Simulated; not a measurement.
# Timings for CH8AlFOSi: PBE and B3LYP

CH8AlFOSi has 13 atoms, and is taken here as neutral and with spin multiplicity 1. A geometry optimisation at the B3LYP-D4/cc-pVDZ level (118 basis functions) needed 46 s, on 2 threads of an Arm Neoverse V2. Every run below took under five minutes.

Neighbour distances at the start include: Al–Si 2.36 Å, Al–O 1.74 Å, Al–C 1.95 Å, Si–H 1.50 to 1.52 Å. No bond of normal length joins CH7AlOSi and HF, which come within 1.80 Å. Geometry optimisation, run with an electronic-structure code. Settings: cc-pVDZ (118 functions). B3LYP-D4 took 46 s on 2 threads of an Arm Neoverse V2. Result: energy −750.03035 hartree, dipole 1.75 D.

Neighbour distances at the start include: Al–Si 2.36 Å, Al–O 1.73 Å, Al–C 1.95 Å, Si–H 1.51 to 1.53 Å. No bond of normal length joins CH7AlOSi and HF, which come within 1.90 Å. Geometry optimisation, run with an electronic-structure code. Settings: def2-SVP (118 functions). PBE-D4 took 83 s on 2 threads of an Intel Xeon at 2.5 GHz (Skylake/Cascade Lake). Result: energy −749.11273 hartree, dipole 1.69 D.

The B3LYP-D4/cc-pVDZ run was launched with `dft run input.yaml --threads 2 --pin off --max-ram 3072MiB --backend cpu --events-out ev --progress --plain --runs-dir out`.

Times are wall-clock times, each measured once on a shared host, where other jobs can slow it. The times of the program are those of a development build of December 2026. Unless noted, its times include a search for a lower state from other starts. The results hold for the settings shown, and need not be converged.
